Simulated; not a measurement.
# HfH2 at 2 levels of theory: results, times and hardware

The system is a crystal of composition HfH2. A run at the r²SCAN level (6 atoms, 10×10×6 k mesh) finished in 18 s, on 1 thread of an Intel Xeon Platinum 8259CL (Cascade Lake). Every run below took under a minute.

Starting cell: 6 atoms, space group P4/nmm, edges of 3.155, 3.155 and 5.167 Å, angles of 90°, 8.57 Å³ per atom. Relaxation of cell and atoms, computed with an electronic-structure code. Settings: plane waves to 420 eV with PAW; a 10×10×6 k mesh; no spin polarisation. PBE took 49 s on 1 thread of an Intel Xeon Platinum 8259CL (Cascade Lake). Result: relaxed volume 8.58 Å³/atom, no gap.

Another cell: 6 atoms, space group P4/nmm, edges of 3.153, 3.153 and 5.177 Å, angles of 90°, 8.58 Å³ per atom. Single point with forces and stress, computed with an electronic-structure code. Settings: plane waves to 500 eV with PAW; a 10×10×6 k mesh; no spin polarisation. r²SCAN took 18 s on 1 thread of an Intel Xeon Platinum 8259CL (Cascade Lake). Result: no gap, pressure −2.3 GPa, largest force 0.090 eV/Å.

The r²SCAN run was launched with `dft run input.yaml --threads 1 --pin off --max-ram 2560MiB --backend cpu --events-out ev --progress --plain --runs-dir out`.

Each time is the wall time of a single run on a shared host, where other jobs can slow it. The program was a development build of December 2026, and later builds may differ in speed. The results hold for the settings shown, and need not be converged.
